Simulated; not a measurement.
As2Se at 10 levels of theory: results, times and hardware

As2Se has 3 atoms, and is taken here as neutral and with spin multiplicity 3, which need not be its ground state. A run at the RPA@PBE/def2-TZVP level (144 basis functions) took 4.0 s, on 4 threads of an Intel Xeon Platinum 8259CL (Cascade Lake), building on an earlier run. Every run below took under ten seconds.

Neighbour distances: As–Se 2.34 Å, As–As 2.42 Å. Single points, computed with an electronic-structure code. Settings: def2-TZVP (144 functions); unrestricted; no search from other starts; started from an earlier run. Each run used 4 threads of an Intel Xeon Platinum 8259CL (Cascade Lake).

Method      Energy (hartree)  Correlation energy (hartree)  Wall time  Notes
BLYP-D4     −6873.48711       –                             2.5 s
PBE-D4      −6872.31896       –                             2.5 s
B97M-V      −6872.06355       –                             9.5 s
r²SCAN-D4   −6873.31097       –                             5.5 s
HF          −6868.28801       –                             6.0 s
B3LYP-D4    −6873.45652       –                             4.9 s
PBE0-D4     −6872.51646       –                             5.5 s
r²SCANh-D4  −6873.29608       –                             8.0 s
MP2         −6869.02981       −0.74180                      6.0 s      27 frozen orbitals
RPA@PBE     −6869.33104       −1.10411                      4.0 s      27 frozen orbitals

No ratio to PBE-D4 is drawn for the higher levels, because of a start from an earlier run.

The RPA@PBE run was launched with:
    dft run in.yaml --threads 4 --pin off --events-out ev --progress --plain --max-ram 3916MiB

Times are wall-clock times, each measured once on a host shared with other jobs, which makes it rough. The times of the program are those of a development build of December 2026. The results hold for the settings shown, and need not be converged.
